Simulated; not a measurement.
What LDA and CCSD(T) cost for CH8AlBSiZn

CH8AlBSiZn (SMILES B[CH2][Zn][AlH][SiH3]) has 13 atoms, and is taken here as neutral and with spin multiplicity 1. A run at the CCSD(T)/def2-TZVPP level (322 basis functions) needed 10 s, on one NVIDIA H100 GPU and 2 threads of an AMD EPYC 7R13 (Zen 3). Every run below took under a minute.

Neighbour distances include: Zn–Al 2.50 Å, Zn–C 2.03 Å, Al–Si 2.46 Å, B–C 1.49 Å. Single points, run with an electronic-structure code. Hardware for each run: one NVIDIA H100 GPU and 2 threads of an AMD EPYC 7R13 (Zen 3).

Method        Basis                       Energy (hartree)  Correlation energy (hartree)  HOMO–LUMO gap (eV)  Dipole (D)  Wall time  Notes
LDA           def2-TZVPP (322 functions)  −2373.26805       –                             2.22                –           2.2 s
BLYP-D4       def2-TZVPP (322 functions)  −2379.15136       –                             2.23                –           2.6 s
B97M-V        def2-TZVPP (322 functions)  −2378.62085       –                             2.51                –           3.8 s
r²SCAN-D4     def2-TZVPP (322 functions)  −2378.97928       –                             2.61                1.77        3.4 s      also forces
CAM-B3LYP-D4  def2-TZVPP (322 functions)  −2379.17606       –                             5.98                –           3.5 s
HSE06-D4      def2-TZVPP (322 functions)  −2378.50398       –                             3.14                –           3.0 s
PBE0-D4       def2-TZVPP (322 functions)  −2378.52393       –                             3.88                –           2.4 s
B2PLYP        def2-TZVPP (322 functions)  −2378.50110       –                             –                   –           2.7 s      21 frozen orbitals
MP2           def2-QZVPP (594 functions)  −2376.99306       −1.06095                      –                   –           4.8 s      21 frozen orbitals
RPA@PBE       def2-TZVPP (322 functions)  −2377.35541       −1.56977                      –                   –           4.7 s      21 frozen orbitals
CCSD(T)       def2-TZVPP (322 functions)  −2376.91874       −1.04630                      –                   –           10 s       21 frozen orbitals

No ratio to LDA/def2-TZVPP is drawn for the higher levels, because of different settings or a GPU on a shared host.

The CCSD(T)/def2-TZVPP run was launched with:
    dft run in.yaml --threads 2 --pin off --events-out ev --progress --plain --max-ram 20480MiB --backend cuda --devices 0, --max-vram 18GiB

Each time is the wall time of a single run on a host shared with other jobs, which makes it rough. Other jobs may have used the GPU too. The times of the program are those of a development build of December 2026. Unless noted, its times include a search for a lower state from other starts. Results belong to these settings; their convergence is not shown here.
